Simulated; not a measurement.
C5H5ClF2Zr: results and run times by method

C5H5ClF2Zr has 14 atoms, and is taken here with a charge of +1 and with spin multiplicity 2. A run at the MP2/def2-QZVPP level (700 basis functions) finished in 50 s, on one NVIDIA H100 GPU and 2 threads of an AMD EPYC 7R13 (Zen 3).

Neighbour distances include: Zr–Cl 2.37 Å, Zr–F 1.91 Å, Zr–C 2.51 to 2.52 Å, C–C 1.42 Å. The geometry need not be a minimum. Single points, computed with an electronic-structure code. Settings: unrestricted; core potential. Hardware for each run: one NVIDIA H100 GPU and 2 threads of an AMD EPYC 7R13 (Zen 3).

Method   Basis                       Energy (hartree)  Correlation energy (hartree)  Wall time  Notes
PBE      def2-TZVP (324 functions)   −899.98459        –                             15 s
r²SCAN   def2-TZVP (324 functions)   −900.40356        –                             18 s
B3LYP    def2-TZVP (324 functions)   −900.61775        –                             13 s
PBE0     def2-TZVP (324 functions)   −900.00244        –                             18 s
ωB97M-V  def2-TZVP (324 functions)   −900.35709        –                             27 s
B2PLYP   def2-TZVP (324 functions)   −900.01887        –                             28 s       16 frozen orbitals
MP2      def2-TZVPP (385 functions)  −898.86798        −1.57134                      22 s       16 frozen orbitals
MP2      def2-QZVPP (700 functions)  −899.02283        −1.69158                      50 s       16 frozen orbitals

No ratio to PBE/def2-TZVP is drawn for the higher levels, because of different settings or searches for a lower state.

The MP2/def2-QZVPP run was launched with:
    dft run in.yaml --threads 2 --pin off --events-out ev --progress --plain --max-ram 34560MiB --backend cuda --devices 0, --max-vram 37GiB

Each time is the wall time of a single run on a shared host, where other jobs can slow it. Other jobs may have used the GPU too. The program was a development build of December 2026, and later builds may differ in speed. Unless noted, its times include a search for a lower state from other starts. Results belong to these settings; their convergence is not shown here.
